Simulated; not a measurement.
# C5HCoN5 at 6 levels of theory: results, times and hardware

C5HCoN5 has 12 atoms, and is taken here with a charge of −3 and with spin multiplicity 5, which need not be its ground state. A run at the MP2/def2-SVPD level (242 basis functions) finished in 23 s, on 6 threads of an Intel Xeon at 2.7 GHz, building on an earlier run. Every run below took under five minutes.

Neighbour distances: Co–C 2.18 to 2.26 Å, C–N 1.19 Å, Co–H 1.86 Å. Single points, run with an electronic-structure code. Settings: unrestricted; no search from other starts; started from an earlier run. Each one ran with 6 threads of an Intel Xeon at 2.7 GHz.
- BLYP-D4 (def2-TZVPD, 427 functions): 31 s; energy −1847.64293 hartree
- PBE-D4 (def2-TZVPD, 427 functions): 14 s; energy −1846.84820 hartree
- r²SCAN-D4 (def2-TZVPD, 427 functions): 43 s; energy −1847.35033 hartree
- PBE0-D4 (def2-TZVPD, 427 functions): 2.7 min; energy −1846.82650 hartree
- r²SCANh-D4 (def2-TZVPD, 427 functions): 2.3 min; energy −1847.29498 hartree
- MP2 (def2-SVPD, 242 functions; 15 frozen orbitals): 23 s; energy −1844.61416 hartree, correlation energy −1.82039 hartree

No ratio to PBE-D4/def2-TZVPD is drawn for the higher levels, because of different settings or a start from an earlier run. The highest filled level lies above zero in at least one run, where the extra charge is then held only by the finite basis.

The MP2/def2-SVPD run was launched with `dft run in.yaml --threads 6 --pin off --events-out ev --progress --plain --max-ram 7833MiB`.

Times are wall-clock times, each measured once on a shared host, where other jobs can slow it. The program was a development build of December 2026, and later builds may differ in speed. Results belong to these settings; their convergence is not shown here.
